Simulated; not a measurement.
# How long does CCSD(T) take for CH3BFN?

CH3BFN has 7 atoms, and is taken here with a charge of +1 and with spin multiplicity 2. A run at the CCSD(T)/def2-TZVPP level (166 basis functions) needed 2.2 min, on 2 threads of an Arm Neoverse V2. Every run below took under five minutes.

Neighbour distances include: B–F 1.31 Å, C–N 1.50 Å, B–N 1.34 Å, B–C 1.54 Å. Single points, run with an electronic-structure code. Settings: unrestricted. Each run used 2 threads of an Arm Neoverse V2.

| Method | Basis | Energy (hartree) | Correlation energy (hartree) | Wall time | Notes |
| --- | --- | --- | --- | --- | --- |
| PBE-D4 | def2-TZVPP (166 functions) | −218.85350 | – | 4.5 s |  |
| r²SCAN-D4 | def2-TZVPP (166 functions) | −218.99254 | – | 8.5 s |  |
| B3LYP-D4 | def2-TZVPP (166 functions) | −219.10944 | – | 4.8 s |  |
| PBE0-D4 | def2-TZVPP (166 functions) | −218.86120 | – | 4.5 s |  |
| ωB97M-V | def2-TZVPP (166 functions) | −219.02499 | – | 27 s |  |
| B2PLYP | def2-TZVPP (166 functions) | −218.94108 | – | 6.5 s | 4 frozen orbitals |
| MP2 | def2-QZVPP (318 functions) | −218.69051 | −0.70881 | 25 s | 4 frozen orbitals |
| CCSD(T) | def2-TZVPP (166 functions) | −218.68196 | −0.71028 | 2.2 min | 4 frozen orbitals |

No ratio to PBE-D4/def2-TZVPP is drawn for the higher levels, because of different settings or searches for a lower state.

The CCSD(T)/def2-TZVPP run was launched with `dft run in.yaml --threads 2 --pin off --events-out ev --progress --plain --max-ram 4352MiB`.

Times are wall-clock times, each measured once on a host shared with other jobs, which makes it rough. The program was a development build of December 2026, and later builds may differ in speed. Unless noted, its times include a search for a lower state from other starts. The results hold for the settings shown, and need not be converged.
